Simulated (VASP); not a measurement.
# Timings for PuS: PBE, PBE0 and more

The system is a crystal of composition PuS. A run at the PBE0 level (2 atoms, 6×6×6 k mesh) finished in 3.0 h in VASP, on one NVIDIA H100 GPU and 1 MPI rank on an AMD EPYC 7R13 (Zen 3).

Cell: 2 atoms, space group Fm-3m, edges of 3.915 Å, angles of 60°, 21.21 Å³ per atom. Single points, computed with VASP 6.6.1. Settings: a 6×6×6 k mesh.

| Method | Basis | Gap (eV) | Pressure (GPa) | Net moment (μB) | Wall time | Hardware | Notes |
| --- | --- | --- | --- | --- | --- | --- | --- |
| LDA+U | PAW (Pu, S), 500 eV | none | 3.4 | – | 28 s | 1 MPI rank, Intel Xeon Platinum 8375C (Ice Lake) | U = 5 eV on Pu; no spin polarisation |
| PBE+U | PAW (Pu, S), 520 eV | none | 8.8 | – | 26 s | 1 MPI rank, Intel Xeon Platinum 8375C (Ice Lake) | U = 4 eV on Pu; no spin polarisation |
| r²SCAN+U | PAW (Pu, S), 800 eV | none | 10.0 | 5.69 | 2.7 min | 1 MPI rank, Intel Xeon Platinum 8375C (Ice Lake) | U = 3 eV on Pu; spin-polarised; also populations |
| PBE0 | PAW (Pu, S), 450 eV | none | 5.2 | 5.69 | 3.0 h | 1 × NVIDIA H100 + 1 MPI rank, AMD EPYC 7R13 (Zen 3) | spin-polarised; also populations |

No ratio to PBE+U is drawn for r²SCAN+U or PBE0, since the runs differ in hardware or settings. The times of r²SCAN+U and PBE0 include a first step with PBE, which took 53 s and 63 s.

Each step of the PBE0 run was launched with `mpirun -np 1 vasp_std > vasp.out`.

Times are wall-clock times, each measured once on a host shared with other jobs, which makes it rough. Other jobs may have used the GPU too. Some runs may not have reached the lowest state. The results hold for the settings shown, and need not be converged.
